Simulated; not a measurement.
How long does r²SCAN take for Si3NH3?

Si3NH3 has 7 atoms, and is taken here as neutral and with spin multiplicity 1. A run at the r²SCAN-D4/def2-SVP level (83 basis functions) took 1.6 s, on 2 threads of an Intel Xeon Platinum 8488C (Sapphire Rapids). Every run below took under ten seconds.

Neighbour distances: Si–Si 2.32 to 2.77 Å, Si–N 1.68 to 1.69 Å, Si–H 1.48 to 1.50 Å. Single points, computed with an electronic-structure code. Hardware for each run: 2 threads of an Intel Xeon Platinum 8488C (Sapphire Rapids).

Method     Basis                    Energy (hartree)  HOMO–LUMO gap (eV)  Wall time  Notes
r²SCAN-D4  def2-SVP (83 functions)  −924.52506        1.83                1.6 s      no search from other starts
HF         STO-3G (35 functions)    −912.15769        –                   0.18 s

No ratio is drawn from the two times, since the runs differ in settings.

The r²SCAN-D4/def2-SVP run was launched with:
    dft run input.yaml --threads 2 --pin off --max-ram 4350MiB --events-out events.jsonl --progress --plain --runs-dir runs

Times are wall-clock times, each measured once on a shared host, where other jobs can slow it. The program was a development build of December 2026, and later builds may differ in speed. Unless noted, its times include a search for a lower state from other starts. The results hold for the settings shown, and need not be converged.
